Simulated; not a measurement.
How long does CCSDT(Q) take for GaPHS?

GaPHS has 4 atoms, and is taken here as neutral and with spin multiplicity 4, which need not be its ground state. A run at the CCSDT(Q)/cc-pVDZ level (68 basis functions) finished in 2.7 min, on 1 thread of an Arm Neoverse V2. Every run below took under five minutes.

Neighbour distances: Ga–S 2.38 Å, Ga–P 2.72 Å, P–S 2.07 Å, P–H 1.42 Å. Single points, computed with an electronic-structure code. Settings: cc-pVDZ (68 functions); unrestricted. Each run used 1 thread of an Arm Neoverse V2.

Method    Energy (hartree)  Correlation energy (hartree)  Wall time  Notes
PBE       −2664.25379       –                             40 s
r²SCAN    −2664.80841       –                             67 s
HF        −2662.00417       –                             6.5 s
B3LYP     −2664.95176       –                             21 s
PBE0      −2664.35340       –                             18 s
ωB97M-V   −2664.72042       –                             75 s
B2PLYP    −2664.17941       –                             18 s       24 frozen orbitals
MP2       −2662.26402       −0.25983                      28 s       24 frozen orbitals; also forces
RPA@PBE   −2662.44280       −0.48577                      48 s       24 frozen orbitals
CCSD(T)   −2662.31217       −0.30800                      55 s       24 frozen orbitals
CCSDT(Q)  −2662.31471       −0.31053                      2.7 min    24 frozen orbitals

No ratio to PBE is drawn for the higher levels, because of different settings or searches for a lower state. CCSDT(Q) lies 2.54 millihartree below CCSD(T).

The CCSDT(Q) run was launched with:
    dft run in.yaml --threads 1 --pin off --events-out ev --progress --plain --max-ram 2393MiB

Times are wall-clock times, each measured once on a shared host, where other jobs can slow it. The program was a development build of December 2026, and later builds may differ in speed. Unless noted, its times include a search for a lower state from other starts. The results hold for the settings shown, and need not be converged.
